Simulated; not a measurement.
# CH2Al2ClF: results and run times by method

CH2Al2ClF (SMILES [F][Al-]1([Cl])[CH+][AlH]1) has 7 atoms, and is taken here as neutral and with spin multiplicity 1. A run at the r²SCAN-D4/def2-SVP level (92 basis functions) needed 4.5 s, on 1 thread of an Intel Xeon at 2.5 GHz (Skylake/Cascade Lake). Every run below took under ten seconds.

Neighbour distances include: Al–Cl 2.04 Å, Al–Al 2.77 Å, Al–F 1.68 Å, Al–C 1.89 to 1.99 Å. Single points, run with an electronic-structure code. Hardware for each run: 1 thread of an Intel Xeon at 2.5 GHz (Skylake/Cascade Lake).

| Method | Basis | Energy (hartree) | Wall time | Notes |
| --- | --- | --- | --- | --- |
| r²SCAN-D4 | def2-SVP (92 functions) | −1083.73273 | 4.5 s | no search from other starts |
| HF | STO-3G (39 functions) | −1069.21415 | 0.86 s |  |

No cost ratio is given, since the runs differ in settings.

The r²SCAN-D4/def2-SVP run was launched with `dft run input.yaml --threads 1 --pin off --max-ram 2610MiB --events-out events.jsonl --progress --plain --runs-dir runs`.

Each time is the wall time of a single run on a host shared with other jobs, which makes it rough. The times of the program are those of a development build of December 2026. Unless noted, its times include a search for a lower state from other starts. Results belong to these settings; their convergence is not shown here.
